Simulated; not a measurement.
How long does r²SCAN take for ZrMnN2?

The system is a crystal of composition ZrMnN2. A run at the r²SCAN level (8 atoms, 10×10×10 k mesh) finished in 2.3 min, on 1 thread of an Intel Xeon Platinum 8488C (Sapphire Rapids). Every run below took under ten minutes.

Starting cell: 8 atoms, space group I4_1/amd, edges of 5.646 Å, angles of 134.1°, 134.1° and 67°, 11.42 Å³ per atom. Relaxation of cell and atoms, computed with an electronic-structure code. Further output: populations. Settings: plane waves to 420 eV with PAW; a 10×10×10 k mesh; spin-polarised. PBE took 6.5 min on 1 thread of an Intel Xeon Platinum 8488C (Sapphire Rapids). Result: relaxed volume 11.27 Å³/atom, no gap, net moment 7.85 μB.

Another cell: 8 atoms, space group I4_1/amd, edges of 5.588 Å, angles of 133.5°, 133.5° and 67.9°, 11.27 Å³ per atom. Single point with forces, stress and populations, computed with an electronic-structure code. Settings: plane waves to 500 eV with PAW; a 10×10×10 k mesh; spin-polarised. r²SCAN took 2.3 min on 1 thread of an Intel Xeon Platinum 8488C (Sapphire Rapids). Result: no gap, pressure 2.7 GPa, largest force 0.214 eV/Å, net moment 8.80 μB.

The r²SCAN run was launched with:
    dft run input.yaml --threads 1 --pin off --max-ram 2560MiB --backend cpu --events-out ev --progress --plain --runs-dir out

Times are wall-clock times, each measured once on a shared host, where other jobs can slow it. The times of the program are those of a development build of December 2026. With spin, its times can include a search for a lower state. Some runs may not have reached the lowest state. The results hold for the settings shown, and need not be converged.
